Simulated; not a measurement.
Timings for Si3H7O3F: PBE, CCSD(T) and more

Si3H7O3F has 14 atoms, and is taken here as neutral and with spin multiplicity 1. A run at the CCSD(T)/def2-TZVPP level (348 basis functions) needed 9.0 s, on one NVIDIA H100 GPU and 4 threads of an AMD EPYC 7R13 (Zen 3). Every run below took under ten seconds.

Neighbour distances: Si–F 1.59 Å, Si–O 1.60 to 1.64 Å, Si–H 1.48 Å, O–H 0.96 Å. The geometry need not be a minimum. Single points, computed with an electronic-structure code. Each one ran with one NVIDIA H100 GPU and 4 threads of an AMD EPYC 7R13 (Zen 3).

Method     Basis                       Energy (hartree)  Correlation energy (hartree)  HOMO–LUMO gap (eV)  Wall time  Notes
BLYP-D4    def2-TZVPP (348 functions)  −1198.66237       –                             –                   2.2 s
PBE-D4     def2-TZVPP (348 functions)  −1197.90226       –                             –                   3.3 s
B97M-V     def2-TZVPP (348 functions)  −1198.37397       –                             –                   2.6 s
r²SCAN-D4  def2-TZVPP (348 functions)  −1198.47500       –                             –                   1.8 s
B3LYP-D4   def2-TZVPP (348 functions)  −1198.78856       –                             –                   2.1 s
PBE0-D4    def2-TZVPP (348 functions)  −1197.99754       –                             8.86                2.5 s
ωB97M-V    def2-TZVPP (348 functions)  −1198.54691       –                             –                   2.5 s
PBE-QIDH   def2-TZVPP (348 functions)  −1197.70702       –                             –                   3.8 s      19 frozen orbitals
MP2        def2-QZVPP (648 functions)  −1196.90417       −1.41971                      –                   4.6 s      19 frozen orbitals
RPA@PBE    def2-TZVPP (348 functions)  −1197.44723       −2.10744                      –                   3.4 s      19 frozen orbitals
CCSD(T)    def2-TZVPP (348 functions)  −1196.83849       −1.39976                      –                   9.0 s      19 frozen orbitals

No ratio to PBE-D4/def2-TZVPP is drawn for the higher levels, because of different settings or a GPU on a shared host.

The CCSD(T)/def2-TZVPP run was launched with:
    dft run in.yaml --threads 4 --pin off --events-out ev --progress --plain --max-ram 41984MiB --backend cuda --devices 0, --max-vram 37GiB

Each time is the wall time of a single run on a host shared with other jobs, which makes it rough. Other jobs may have used the GPU too. The program was a development build of December 2026, and later builds may differ in speed. Unless noted, its times include a search for a lower state from other starts. The results hold for the settings shown, and need not be converged.
